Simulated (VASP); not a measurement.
# Be13Zn3Se16: results and run times by method

The system is a periodic cell of composition Be13Zn3Se16. A run at the HSE06 level (64 atoms, 1×1×1 k mesh) took 7.0 min in VASP, on one NVIDIA H100 GPU and 1 MPI rank on an AMD EPYC 7R13 (Zen 3).

Cell: 64 atoms, space group P1, edges of 10.447 Å, angles of 90°, 17.81 Å³ per atom. Single points with forces and stress, computed with VASP 6.6.1. Settings: plane waves to 520 eV with PAW (Be, Se, Zn); no spin polarisation.
- PBEsol (1×1×1 shifted mesh; symmetry off; also fields on a grid): 68 min with 1 MPI rank on an Intel Xeon Platinum 8259CL (Cascade Lake); gap 3.13 eV, pressure 0.3 GPa, largest force 0.092 eV/Å
- HSE06 (1×1×1 mesh; PRECFOCK = Fast): 7.0 min on one NVIDIA H100 GPU and 1 MPI rank on an AMD EPYC 7R13 (Zen 3); gap 3.47 eV, pressure 1.6 GPa, largest force 0.197 eV/Å

No cost ratio is given, since the runs differ in hardware and settings. The time of HSE06 includes a first step with PBE, which took 83 s.

Each step of the HSE06 run was launched with `mpirun -np 1 vasp_gam > vasp.out`.

Times are wall-clock times, each measured once on a shared host, where other jobs can slow it. Other jobs may have used the GPU too. Gaps are read on the k mesh, which can miss the band edges. Results belong to these settings; their convergence is not shown here.
